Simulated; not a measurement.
How long does r²SCAN take for C5H11B?

C5H11B (SMILES CBC1CCC1) has 17 atoms, and is taken here as neutral and with spin multiplicity 1. A run at the r²SCAN-D4/def2-SVP level (139 basis functions) needed 1.3 s, on 4 threads of an Arm Neoverse V2. Every run below took under ten seconds.

Neighbour distances: C–C 1.53 to 1.56 Å, B–C 1.57 to 1.58 Å, C–H 1.09 Å, B–H 1.17 Å. Single points, run with an electronic-structure code. Hardware for each run: 4 threads of an Arm Neoverse V2.

Method     Basis                     Energy (hartree)  Wall time  Notes
r²SCAN-D4  def2-SVP (139 functions)  −221.65409        1.3 s      no search from other starts
HF         STO-3G (41 functions)     −217.80773        0.14 s

No cost ratio is given, since the runs differ in settings.

The r²SCAN-D4/def2-SVP run was launched with:
    dft run input.yaml --threads 4 --pin off --max-ram 7830MiB --events-out events.jsonl --progress --plain --runs-dir runs

Each time is the wall time of a single run on a shared host, where other jobs can slow it. The times of the program are those of a development build of December 2026. Unless noted, its times include a search for a lower state from other starts. Results belong to these settings; their convergence is not shown here.
